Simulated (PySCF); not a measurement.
# What PBE and B3LYP cost for C2H6F2P2

C2H6F2P2 (SMILES CP(C)P(F)F) has 12 atoms, and is taken here as neutral and with spin multiplicity 1. An NMR calculation at the B3LYP/pcSseg-1 level (146 basis functions) needed 12 s in PySCF, on 1 thread of an Arm Neoverse V1.

Neighbour distances: P–P 2.23 Å, P–F 1.62 Å, C–P 1.86 Å, C–H 1.10 Å. NMR calculations, run with PySCF 2.14.0 (with in-house routines). Settings: pcSseg-1 (146 functions); density fitting. Each run used 1 thread of an Arm Neoverse V1.

| Method | Mean C shielding (ppm) | Mean H shielding (ppm) | HOMO–LUMO gap (eV) | Wall time |
| --- | --- | --- | --- | --- |
| KT2 | 175.6 | 30.14 | 4.04 | 18 s |
| PBE | 172.0 | 30.16 | 4.12 | 17 s |
| B3LYP | 171.0 | 30.34 | 5.79 | 12 s |
| PBE0 | 177.0 | 30.21 | 6.18 | 11 s |
| mPW1PW91 | 176.0 | 30.25 | 6.21 | 11 s |

With matching settings and hardware, PBE0 took about 0.60 times as long as KT2. A ratio under one can come from fewer iterations or a quieter host.

Each time is the wall time of a single run on a host shared with other jobs, which makes it rough. The results hold for the settings shown, and need not be converged.
